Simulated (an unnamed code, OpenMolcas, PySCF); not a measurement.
# The cost of calculations on NHO3

NHO3 (SMILES O=NOO) has 5 atoms, and is taken here as neutral and with spin multiplicity 3, which need not be its ground state. A run at the CCSD(T)/ANO-L-VDZP level (61 basis functions) took 23 s in OpenMolcas, on 1 thread of an Arm Neoverse V2.

Neighbour distances: O–O 1.44 Å, N–O 1.20 to 1.27 Å, O–H 0.98 Å. Single point, computed with OpenMolcas 26.06. Settings: ANO-L-VDZP (61 functions); restricted open-shell. CCSD(T) (4 frozen orbitals) took 23 s on 1 thread of an Arm Neoverse V2. Result: energy −280.13993 hartree.

Another geometry was used too. Neighbour distances: O–O 1.43 Å, N–O 1.18 to 1.38 Å, O–H 0.98 Å. Single point with forces, computed with the unnamed code. Settings: def2-TZVP (130 functions); unrestricted; B3LYP-D4. Result: energy −280.85475 hartree, dipole 1.17 D.

Neighbour distances: O–O 1.44 Å, N–O 1.20 to 1.27 Å, O–H 0.98 Å. Single point, run with PySCF 2.14.0. Settings: aug-cc-pVDZ (101 functions); unrestricted; B2PLYP (4 frozen orbitals). Result: energy −280.54211 hartree.

The CCSD(T)/ANO-L-VDZP run was launched with `pymolcas job.inp > job.log`.

Each time is the wall time of a single run on a host shared with other jobs, which makes it rough. The results hold for the settings shown, and need not be converged.
